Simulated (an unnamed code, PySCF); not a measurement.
NH2O: results and run times by method

NH2O has 4 atoms, and is taken here with a charge of +1 and with spin multiplicity 1. A run at the CCSDT(Q)/cc-pVTZ level (88 basis functions) finished in 3.9 s in the unnamed code, on one NVIDIA H100 GPU and 2 threads of an AMD EPYC 7R13 (Zen 3).

Neighbour distances: N–O 1.35 Å, O–H 0.96 Å, N–H 1.03 Å. Single points, computed with the unnamed code.

Method                Basis                       Energy (hartree)  Correlation energy (hartree)  Wall time  Hardware                                             Notes
LDA                   cc-pVTZ (88 functions)      −129.76824        –                             0.77 s     1 thread, AMD EPYC 7R13 (Zen 3)                      unrestricted
PBE                   cc-pVTZ (88 functions)      −130.62873        –                             2.1 s      1 thread, AMD EPYC 7R13 (Zen 3)                      unrestricted
r²SCAN                cc-pVTZ (88 functions)      −130.69230        –                             8.0 s      1 thread, AMD EPYC 7R13 (Zen 3)                      unrestricted
HF                    cc-pVTZ (88 functions)      −130.07562        –                             1.7 s      1 thread, AMD EPYC 7R13 (Zen 3)                      unrestricted
B3LYP                 cc-pVTZ (88 functions)      −130.75970        –                             2.3 s      1 thread, AMD EPYC 7R13 (Zen 3)                      unrestricted
PBE0                  cc-pVTZ (88 functions)      −130.61433        –                             2.3 s      1 thread, AMD EPYC 7R13 (Zen 3)                      unrestricted
ωB97M-V               cc-pVTZ (88 functions)      −130.71937        –                             6.5 s      1 thread, AMD EPYC 7R13 (Zen 3)                      unrestricted
B2PLYP                cc-pVTZ (88 functions)      −130.67276        –                             4.8 s      1 thread, AMD EPYC 7R13 (Zen 3)                      2 frozen orbitals; unrestricted
MP2                   cc-pVDZ (38 functions)      −130.46207        −0.35505                      0.12 s     1 thread, Arm Neoverse V1                            2 frozen orbitals; unrestricted; no search from other starts; scalar-relativistic
RPA@PBE               cc-pVTZ (88 functions)      −130.73803        −0.69840                      2.1 s      1 thread, AMD EPYC 7R13 (Zen 3)                      2 frozen orbitals; unrestricted
FIC-NEVPT4(SD)(12,6)  6-31G (22 functions)        −130.18657        –                             0.39 s     1 thread, Arm Neoverse V1                            frozen core
CCSD(T)               cc-pVTZ (88 functions)      −130.54156        −0.47129                      1.7 s      1 thread, AMD EPYC 7R13 (Zen 3)                      2 frozen orbitals
CCSD(T)               def2-QZVPP (174 functions)  −130.57818        −0.49670                      21 s       1 thread, Intel Xeon Platinum 8259CL (Cascade Lake)  2 frozen orbitals
CCSDT(Q)              cc-pVTZ (88 functions)      −130.54371        −0.47345                      3.9 s      1 × NVIDIA H100 + 2 threads, AMD EPYC 7R13 (Zen 3)   2 frozen orbitals

No ratio to PBE/cc-pVTZ is drawn for the higher levels, because of different hardware or settings or searches for a lower state. ⟨S²⟩ of the unrestricted determinant reaches 0.51, against 0.00 for a pure spin state. CCSDT(Q)/cc-pVTZ lies 2.15 millihartree below CCSD(T)/cc-pVTZ.

Another geometry was used too. Neighbour distances: N–O 1.21 Å, O–H 1.00 Å, N–H 1.05 Å. Single points, run with PySCF 2.14.0 (with in-house routines). Hardware for each run: 1 thread of an Arm Neoverse V1.

Method       Basis                            Energy (hartree)  Correlation energy (hartree)  HOMO–LUMO gap (eV)  Notes
BLYP-D3(BJ)  def2-TZVP (74 functions)         −130.76642        –                             2.25                density fitting
HF           jun-cc-pV(T+d)Z (106 functions)  −130.09983        –                             15.45               density fitting
PBE0-D3(BJ)  jun-cc-pV(T+d)Z (106 functions)  −130.63513        –                             5.45                density fitting
MP2          jun-cc-pV(T+d)Z (106 functions)  −130.52397        −0.42409                      –                   2 frozen orbitals
CCSD(T)      jun-cc-pV(T+d)Z (106 functions)  −130.55573        −0.45585                      –                   2 frozen orbitals

No ratio to BLYP-D3(BJ)/def2-TZVP is drawn for PBE0-D3(BJ)/jun-cc-pV(T+d)Z, MP2/jun-cc-pV(T+d)Z or CCSD(T)/jun-cc-pV(T+d)Z, since the runs differ in settings. MP2/jun-cc-pV(T+d)Z gives 93 % of the correlation energy of CCSD(T)/jun-cc-pV(T+d)Z.

The CCSDT(Q)/cc-pVTZ run was launched with:
    dft run in.yaml --threads 2 --pin off --events-out ev --progress --plain --max-ram 16896MiB --backend cuda --devices 0, --max-vram 18GiB

Times are wall-clock times, each measured once on a shared host, where other jobs can slow it. Other jobs may have used the GPU too. The unnamed code was a development build of December 2026, and later builds may differ in speed. Unless noted, its times include a search for a lower state from other starts. The results hold for the settings shown, and need not be converged.
